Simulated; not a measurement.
# The cost of calculations on AuH

AuH has 2 atoms, and is taken here as neutral and with spin multiplicity 3, which need not be its ground state. A run at the CCSDT(Q)/def2-TZVPP level (70 basis functions) needed 22 s, on one NVIDIA H100 GPU and 2 threads of an AMD EPYC 7R13 (Zen 3). Every run below took under a minute.

Neighbour distances: Au–H 1.71 Å. Single points, run with an electronic-structure code. Settings: def2-TZVPP (70 functions); unrestricted; core potential.

| Method | Energy (hartree) | Correlation energy (hartree) | Wall time | Hardware | Notes |
| --- | --- | --- | --- | --- | --- |
| BLYP | −136.19910 | – | 4.1 s | 1 thread, AMD EPYC 7R13 (Zen 3) |  |
| PBE | −136.25270 | – | 3.8 s | 1 thread, AMD EPYC 7R13 (Zen 3) |  |
| r²SCAN | −136.27235 | – | 6.0 s | 1 thread, AMD EPYC 7R13 (Zen 3) |  |
| HF | −135.27173 | – | 1.4 s | 1 thread, AMD EPYC 7R13 (Zen 3) |  |
| B3LYP | −136.26750 | – | 1.2 s | 1 thread, AMD EPYC 7R13 (Zen 3) |  |
| PBE0 | −136.20737 | – | 1.1 s | 1 thread, AMD EPYC 7R13 (Zen 3) |  |
| ωB97M-V | −136.11598 | – | 4.2 s | 1 thread, AMD EPYC 7R13 (Zen 3) |  |
| B2PLYP | −136.00266 | – | 2.3 s | 1 thread, AMD EPYC 7R13 (Zen 3) | 4 frozen orbitals |
| RPA@PBE | −135.77387 | −0.52114 | 5.5 s | 1 thread, AMD EPYC 7R13 (Zen 3) | 4 frozen orbitals |
| CCSD(T) | −135.64162 | −0.36989 | 7.0 s | 1 thread, AMD EPYC 7R13 (Zen 3) | 4 frozen orbitals |
| CCSDT(Q) | −135.64122 | −0.36948 | 22 s | 1 × NVIDIA H100 + 2 threads, AMD EPYC 7R13 (Zen 3) | 4 frozen orbitals |

No ratio to PBE is drawn for the higher levels, because of different hardware or searches for a lower state. CCSDT(Q) lies 0.40 millihartree above CCSD(T).

The CCSDT(Q) run was launched with `dft run in.yaml --threads 2 --pin off --events-out ev --progress --plain --max-ram 16896MiB --backend cuda --devices 0, --max-vram 18GiB`.

Times are wall-clock times, each measured once on a shared host, where other jobs can slow it. Other jobs may have used the GPU too. The times of the program are those of a development build of December 2026. Unless noted, its times include a search for a lower state from other starts. Results belong to these settings; their convergence is not shown here.
